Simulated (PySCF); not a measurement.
# C5H7BrO4: results and run times by method

C5H7BrO4 (SMILES COC(=O)C(Br)=C(O)OC) has 17 atoms, and is taken here as neutral and with spin multiplicity 1. An NMR calculation at the PBE0/pcSseg-1 level (229 basis functions) finished in 44 s in PySCF, on 1 thread of an Arm Neoverse V2.

Neighbour distances include: C–Br 1.89 Å, C–O 1.21 to 1.42 Å, C–C 1.36 to 1.46 Å, O–H 0.97 Å. NMR calculation, run with PySCF 2.14.0 (with in-house routines). Settings: pcSseg-1 (229 functions); density fitting. PBE0 took 44 s on 1 thread of an Arm Neoverse V2. Result: mean C shielding 81.6 ppm, mean H shielding 27.62 ppm, HOMO–LUMO gap 5.80 eV.

Another geometry was used too. Neighbour distances include: C–Br 1.89 Å, C–O 1.20 to 1.42 Å, C–C 1.36 to 1.45 Å, O–H 0.98 Å. NMR calculation, run with PySCF 2.14.0 (with in-house routines). Settings: pcSseg-1 (229 functions); density fitting. revPBE took 66 s on 1 thread of an Arm Neoverse V1. Result: mean C shielding 78.0 ppm, mean H shielding 27.00 ppm, HOMO–LUMO gap 3.71 eV.

Times are wall-clock times, each measured once on a shared host, where other jobs can slow it. The results hold for the settings shown, and need not be converged.
